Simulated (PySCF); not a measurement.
# How long does ωB97X take for C5H8F3O3?

C5H8F3O3 (SMILES CCCOC([O-])(O)C(F)(F)F) has 19 atoms, and is taken here with a charge of −1 and with spin multiplicity 1. A run at the ωB97X-D3(BJ)/ma-def2-SVP level (238 basis functions) took 17 s in PySCF, on 1 thread of an Intel Xeon 6975P-C (Granite Rapids). Every run below took under a minute.

Neighbour distances include: C–F 1.34 to 1.35 Å, C–O 1.27 to 1.46 Å, C–C 1.52 to 1.57 Å, O–H 0.96 Å. Single points, run with PySCF 2.14.0 (with in-house routines). Settings: density fitting. Each one ran with 1 thread of an Intel Xeon 6975P-C (Granite Rapids).

| Method | Basis | Energy (hartree) | HOMO–LUMO gap (eV) | Wall time | Notes |
| --- | --- | --- | --- | --- | --- |
| BLYP-D3(BJ) | 6-311+G** (290 functions) | −720.71555 | 3.11 | 43 s |  |
| ωB97X-D3(BJ) | ma-def2-SVP (238 functions) | −720.35018 | 11.13 | 17 s | continuum solvent, dichloromethane |

No cost ratio is given, since the runs differ in settings.

Each time is the wall time of a single run on a shared host, where other jobs can slow it. Results belong to these settings; their convergence is not shown here.
